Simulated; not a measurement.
C2H3InS at 2 levels of theory: results, times and hardware

C2H3InS has 7 atoms, and is taken here with a charge of −1 and with spin multiplicity 2. A run at the B2GP-PLYP/def2-mTZVP level (105 basis functions) took 7.5 s, on 2 threads of an Arm Neoverse V1.

Neighbour distances include: In–S 2.49 Å, In–C 2.12 to 2.62 Å, C–S 1.77 Å, C–C 1.34 Å. Single point with forces, run with an electronic-structure code. Settings: def2-mTZVP (105 functions); unrestricted; no search from other starts; scalar-relativistic; core potential. r²SCAN-D3(BJ)-ATM took 6.0 s on 2 threads of an Arm Neoverse V1. Result: energy −667.34149 hartree.

Another geometry was used too. Neighbour distances include: In–S 2.48 Å, In–C 2.18 to 2.57 Å, C–S 1.85 Å, C–C 1.48 Å. The geometry need not be a minimum. Single point, computed with an electronic-structure code. Settings: def2-mTZVP (105 functions); unrestricted; core potential. B2GP-PLYP (11 frozen orbitals) took 7.5 s on 2 threads of an Arm Neoverse V1. Result: energy −665.64216 hartree.

The B2GP-PLYP run was launched with:
    dft run in.yaml --threads 2 --pin off --events-out ev --progress --plain --max-ram 4352MiB

Times are wall-clock times, each measured once on a host shared with other jobs, which makes it rough. The program was a development build of December 2026, and later builds may differ in speed. Unless noted, its times include a search for a lower state from other starts. The results hold for the settings shown, and need not be converged.
